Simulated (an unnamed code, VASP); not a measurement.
# B2BiAs: results and run times by method

The system is a crystal of composition B2BiAs. A run at the G₀W₀@PBE level (4 atoms, 4×4×4 k mesh) took 48 s in the unnamed code, on one NVIDIA H100 GPU and 2 threads of an AMD EPYC 7R13 (Zen 3).

Cell: 4 atoms, space group P-4m2, edges of 3.614, 3.614 and 5.173 Å, angles of 90°, 16.90 Å³ per atom. Single points, run with the unnamed code. Settings: no spin polarisation.

| Method | Basis | k mesh | Gap (eV) | Pressure (GPa) | Largest force (eV/Å) | Wall time | Hardware | Notes |
| --- | --- | --- | --- | --- | --- | --- | --- | --- |
| PBE | PAW, 420 eV | 8×8×6 | 0.35 | 1.7 | 0.043 | 6.5 s | 2 threads, Arm Neoverse V1 | also forces, stress and bands on a path |
| r²SCAN | PAW, 500 eV | 6×6×4 | 0.50 | 0.0 | 0.000 | 3.2 s | 4 threads, Intel Xeon Platinum 8488C (Sapphire Rapids) | also forces and stress |
| HSE06 | PAW, 420 eV | 4×4×4 | 0.91 | −1.6 | 0.057 | 27 s | 4 threads, Arm Neoverse V2 | also forces, stress and bands on a path |
| G₀W₀@HSE06 | PAW, 420 eV | 4×4×4 | 0.98 | – | – | 96 s | 1 × NVIDIA H100 + 2 threads, AMD EPYC 7R13 (Zen 3) | 370 empty bands; screening to 180 eV; contour deformation |
| G₀W₀@PBE | PAW, 420 eV | 4×4×4 | 0.74 | – | – | 48 s | 1 × NVIDIA H100 + 2 threads, AMD EPYC 7R13 (Zen 3) | 719 empty bands; screening to 260 eV; contour deformation |
| G₀W₀@PBE0 | PAW, 420 eV | 4×4×4 | 1.11 | – | – | 93 s | 1 × NVIDIA H100 + 2 threads, AMD EPYC 7R13 (Zen 3) | 370 empty bands; screening to 180 eV; contour deformation |

No ratio to PBE is drawn for the higher levels, since the runs differ in hardware and settings. The 0.98 eV of G₀W₀@HSE06 is a quasiparticle gap; its starting point has 0.91 eV.

The cell is the same as above. Single points, computed with VASP 6.6.1. Settings: a 4×4×4 k mesh; no spin polarisation.

| Method | Basis | Gap (eV) | Pressure (GPa) | Largest force (eV/Å) | Hardware | Notes |
| --- | --- | --- | --- | --- | --- | --- |
| PBE | PAW (As, B, Bi_d), 500 eV | 0.34 | 1.7 | 0.047 | 1 MPI rank, Intel Xeon | also forces and stress |
| r²SCAN | PAW (As, B, Bi_d), 550 eV | 0.49 | −0.1 | 0.020 | 1 MPI rank, Intel Xeon | also forces and stress |
| PBE0 | PAW (As, B, Bi_d), 420 eV | 1.59 | −1.9 | 0.062 | 1 MPI rank, AMD EPYC (Zen 5) | also forces and stress |
| G₀W₀@PBE | PAW (As_GW, B_GW, Bi_d_GW), 500 eV | 0.73 | – | – | 1 MPI rank, Intel Xeon | 268 bands; screening to 140 eV; PRECFOCK = Fast |

The 0.73 eV of G₀W₀@PBE is a quasiparticle gap; its starting point has 0.34 eV.

Starting cell: 4 atoms, space group P-4m2, edges of 3.634, 3.634 and 5.200 Å, angles of 90°, 17.17 Å³ per atom. Relaxation of cell and atoms, run with VASP 6.6.1. Settings: plane waves to 600 eV with PAW (As, B, Bi_d); a 6×6×4 k mesh; no spin polarisation; r²SCAN with 1 MPI rank on an Intel Xeon 6975P-C (Granite Rapids). Result: relaxed volume 16.90 Å³/atom, gap 0.50 eV.

Each step of the r²SCAN (VASP, relaxation) run was launched with `mpirun -np 1 vasp_std > vasp.out`.

Times are wall-clock times, each measured once on a host shared with other jobs, which makes it rough. Other jobs may have used the GPU too. The unnamed code was a development build of December 2026, and later builds may differ in speed. Gaps are read on the k mesh, which can miss the band edges. The results hold for the settings shown, and need not be converged.
